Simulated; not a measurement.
# Au2Cl: results and run times by method

Au2Cl has 3 atoms, and is taken here as neutral and with spin multiplicity 2. A run at the PBE0-D4/def2-TZVP level (117 basis functions) finished in 5.5 s, on 2 threads of an Arm Neoverse V2.

Neighbour distances: Au–Au 2.87 Å, Au–Cl 2.32 Å. Single points, run with an electronic-structure code. Settings: def2-TZVP (117 functions); unrestricted; core potential. Each one ran with 2 threads of an Arm Neoverse V2.

| Method | Energy (hartree) | Wall time | Notes |
| --- | --- | --- | --- |
| PBE-D4 | −731.58987 | 2.9 s | no search from other starts; started from an earlier run |
| r²SCAN-D4 | −731.77232 | 8.5 s | no search from other starts; started from an earlier run |
| PBE0-D4 | −731.52674 | 5.5 s |  |

No ratio to PBE-D4 is drawn for r²SCAN-D4 or PBE0-D4, because of different settings or a start from an earlier run.

The PBE0-D4 run was launched with `dft run in.yaml --threads 2 --pin off --events-out ev --progress --plain --max-ram 4352MiB`.

Each time is the wall time of a single run on a shared host, where other jobs can slow it. The times of the program are those of a development build of December 2026. Unless noted, its times include a search for a lower state from other starts. The results hold for the settings shown, and need not be converged.
